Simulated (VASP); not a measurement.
# Timings for Au: PBEsol and r²SCAN

The system is a crystal of composition Au. A relaxation of cell and atoms at the r²SCAN level (2 atoms, 8×8×8 k mesh) took 6.0 min in VASP, with 1 MPI rank on an Intel Xeon Platinum 8488C (Sapphire Rapids).

Starting cell: 2 atoms, space group I4_1/amd, edges of 3.903 Å, angles of 97.4°, 97.4° and 137.8°, 18.63 Å³ per atom. Relaxations of cell and atoms, run with VASP 6.6.1. Settings: plane waves to 600 eV with PAW (Au); no spin polarisation.
- PBEsol (22×22×22 mesh): 11 min with 1 MPI rank on an Intel Xeon 6975P-C (Granite Rapids); relaxed volume 18.59 Å³/atom, no gap
- r²SCAN (8×8×8 mesh): 6.0 min with 1 MPI rank on an Intel Xeon Platinum 8488C (Sapphire Rapids); relaxed volume 19.26 Å³/atom, no gap

No cost ratio is given, since the runs differ in hardware and settings. The time of r²SCAN includes a first step with PBE, which took 16 s. A busy host probably lengthened the run of PBEsol.

Each step of the r²SCAN run was launched with `mpirun -np 1 vasp_std > vasp.out`.

Each time is the wall time of a single run on a shared host, where other jobs can slow it. The results hold for the settings shown, and need not be converged.
